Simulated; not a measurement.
# How long does CCSD(T) take for CH2FSn?

CH2FSn has 5 atoms, and is taken here with a charge of +1 and with spin multiplicity 3, which need not be its ground state. A run at the CCSD(T)/def2-TZVPP level (140 basis functions) took 89 s, on 2 threads of an Intel Xeon Platinum 8259CL (Cascade Lake).

Neighbour distances: Sn–C 2.55 Å, C–F 1.30 Å, C–H 1.09 Å. Single points, run with an electronic-structure code. Settings: unrestricted; core potential. Hardware for each run: 2 threads of an Intel Xeon Platinum 8259CL (Cascade Lake).

| Method | Basis | Energy (hartree) | Correlation energy (hartree) | Wall time | Notes |
| --- | --- | --- | --- | --- | --- |
| PBE0 | def2-TZVPD (151 functions) | −353.01683 | – | 18 s | also forces |
| CCSD(T) | def2-TZVPP (140 functions) | −352.26790 | −0.69385 | 89 s | 6 frozen orbitals |

No cost ratio is given, since the runs differ in settings.

The CCSD(T)/def2-TZVPP run was launched with `dft run input.yaml --threads 2 --pin off --max-ram 4350MiB --events-out events.jsonl --progress --plain --runs-dir runs`.

Each time is the wall time of a single run on a shared host, where other jobs can slow it. The times of the program are those of a development build of December 2026. Unless noted, its times include a search for a lower state from other starts. Results belong to these settings; their convergence is not shown here.
